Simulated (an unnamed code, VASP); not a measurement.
# ZnO at 2 levels of theory: results, times and hardware

The system is a crystal of composition ZnO. A relaxation of cell and atoms at the r²SCAN+rVV10 level (4 atoms, 8×8×8 k mesh) needed 52 s in the unnamed code, on 2 threads of an Arm Neoverse V1.

Starting cell: 4 atoms, space group Cmcm, edges of 5.309, 5.309 and 2.922 Å, angles of 90°, 90° and 148.6°, 10.73 Å³ per atom. Relaxation of cell and atoms, run with the unnamed code. Settings: plane waves to 500 eV with PAW; an 8×8×8 k mesh; no spin polarisation. r²SCAN+rVV10 took 52 s on 2 threads of an Arm Neoverse V1. Result: relaxed volume 10.47 Å³/atom, gap 0.60 eV.

The cell is the same as at the start above. Single point with forces and stress, run with VASP 6.6.1. Settings: plane waves to 520 eV with PAW (O, Zn); an 8×8×6 k mesh; no spin polarisation; PBEsol. Result: gap 0.03 eV, pressure 1.2 GPa, largest force 0.038 eV/Å.

The r²SCAN+rVV10 run was launched with `dft run input.yaml --threads 2 --pin off --max-ram 2211MiB --backend cpu --events-out ev --progress --plain --runs-dir out`.

Times are wall-clock times, each measured once on a shared host, where other jobs can slow it. The times of the unnamed code are those of a development build of December 2026. Gaps are read on the k mesh, which can miss the band edges. Results belong to these settings; their convergence is not shown here.
